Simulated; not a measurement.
# C11H21N: results and run times by method

C11H21N has 33 atoms, and is taken here with a charge of +1 and with spin multiplicity 2. A run at the PBE0-D4/def2-SVP level (273 basis functions) took 61 s, on 4 threads of an Arm Neoverse V2.

Neighbour distances: C–N 1.19 to 1.42 Å, C–C 1.53 to 1.54 Å, C–H 1.11 Å. Single points, computed with an electronic-structure code. Settings: def2-SVP (273 functions); unrestricted; no search from other starts. Hardware for each run: 4 threads of an Arm Neoverse V2.

| Method | Energy (hartree) | Wall time | Notes |
| --- | --- | --- | --- |
| PBE-D4 | −485.19536 | 27 s | started from an earlier run |
| PBE0-D4 | −485.24673 | 61 s |  |
| r²SCANh-D4 | −485.50303 | 85 s | started from an earlier run |

No ratio to PBE-D4 is drawn for PBE0-D4 or r²SCANh-D4, because of different settings or a start from an earlier run.

The PBE0-D4 run was launched with `dft run in.yaml --threads 4 --pin off --events-out ev --progress --plain --max-ram 6963MiB`.

Times are wall-clock times, each measured once on a shared host, where other jobs can slow it. The program was a development build of December 2026, and later builds may differ in speed. Results belong to these settings; their convergence is not shown here.
